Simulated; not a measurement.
# CdGe61Si2: results and run times by method

The system is a supercell of composition CdGe61Si2 with a charge of −2 per cell. A run at the r²SCAN level (64 atoms, 2×2×2 shifted k mesh) finished in 95 s, on 8 threads of an Intel Xeon Platinum 8488C (Sapphire Rapids).

Starting cell: 64 atoms, edges of 11.351 Å, angles of 90°, 22.85 Å³ per atom. Relaxation of the atoms, run with an electronic-structure code. Further output: field gradients. Settings: plane waves to 420 eV with PAW; a 2×2×2 shifted k mesh; no spin polarisation. PBEsol took 5.5 min on 8 threads of an Intel Xeon Platinum 8488C (Sapphire Rapids). Result: gap 0.34 eV.

Cell: 64 atoms, edges of 11.351 Å, angles of 90°, 22.85 Å³ per atom. Its atoms' positions may differ from those above. Single point with forces and field gradients, computed with an electronic-structure code. Settings: plane waves to 500 eV with PAW; a 2×2×2 shifted k mesh; no spin polarisation. r²SCAN took 95 s on 8 threads of an Intel Xeon Platinum 8488C (Sapphire Rapids). Result: gap 0.65 eV, largest force 0.133 eV/Å.

The r²SCAN run was launched with `dft run input.yaml --threads 8 --pin off --max-ram 24576MiB --backend cpu --events-out ev --progress --plain --runs-dir out`.

Each time is the wall time of a single run on a host shared with other jobs, which makes it rough. The times of the program are those of a development build of December 2026. Gaps lie between the cell's highest filled and lowest empty level on the k mesh. The results hold for the settings shown, and need not be converged.
